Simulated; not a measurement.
# How long does r²SCAN take for CH5ClSi2?

CH5ClSi2 has 9 atoms, and is taken here with a charge of +1 and with spin multiplicity 2. A run at the r²SCAN-D4/def2-SVP level (93 basis functions) needed 2.5 s, on 2 threads of an Intel Xeon 6975P-C (Granite Rapids). Every run below took under ten seconds.

Neighbour distances: Si–Cl 1.97 Å, Si–C 1.89 Å, Si–H 1.44 to 1.49 Å, C–H 1.09 Å. No bond of normal length joins CH4ClSi and SiH, which come within 3.18 Å. Single points, run with an electronic-structure code. Settings: unrestricted. Hardware for each run: 2 threads of an Intel Xeon 6975P-C (Granite Rapids).

| Method | Basis | Energy (hartree) | Wall time | Notes |
| --- | --- | --- | --- | --- |
| r²SCAN-D4 | def2-SVP (93 functions) | −1079.46419 | 2.5 s | no search from other starts |
| HF | STO-3G (37 functions) | −1065.80386 | 0.52 s |  |

No cost ratio is given, since the runs differ in settings.

The r²SCAN-D4/def2-SVP run was launched with `dft run input.yaml --threads 2 --pin off --max-ram 4350MiB --events-out events.jsonl --progress --plain --runs-dir runs`.

Each time is the wall time of a single run on a shared host, where other jobs can slow it. The times of the program are those of a development build of December 2026. Unless noted, its times include a search for a lower state from other starts. The results hold for the settings shown, and need not be converged.
